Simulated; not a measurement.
# Si72CN95H at 3 levels of theory: results, times and hardware

The system is a supercell of composition Si72CN95H with a charge of −1 per cell. A run at the HSE06 level (169 atoms, 1×1×1 k mesh) took 14 min, on 8 threads of an Arm Neoverse V2, building on an earlier run.

Cell: 169 atoms, edges of 13.273, 13.273 and 11.705 Å, angles of 90°, 90° and 120°, 10.57 Å³ per atom. Single points with forces, computed with an electronic-structure code. Settings: a 1×1×1 k mesh; spin-polarised; total moment held. Each one ran with 8 threads of an Arm Neoverse V2.
- PBE (plane waves to 420 eV with PAW (an earlier set); started from an earlier run): 22 s; gap 0.98 eV, largest force 0.009 eV/Å, net moment 1.00 μB
- r²SCAN (plane waves to 500 eV with PAW (an earlier set)): 1.7 min; gap 1.53 eV, largest force 0.202 eV/Å, net moment 1.00 μB
- HSE06 (plane waves to 420 eV with PAW (an earlier set); started from an earlier run; also populations, field gradients and analysis of states): 14 min; gap 2.21 eV, largest force 0.268 eV/Å, net moment 1.00 μB

No ratio to PBE is drawn for r²SCAN or HSE06, since the runs differ in settings. The gap is 1.23 eV wider with HSE06 than with PBE.

The HSE06 run was launched with `dft run input.yaml --threads 8 --pin off --max-ram 19783MiB --backend cpu --events-out ev --progress --plain --runs-dir out`.

Times are wall-clock times, each measured once on a shared host, where other jobs can slow it. The times of the program are those of a development build of December 2026. With spin, its times can include a search for a lower state. Gaps lie between the cell's highest filled and lowest empty level on the k mesh. Results belong to these settings; their convergence is not shown here.
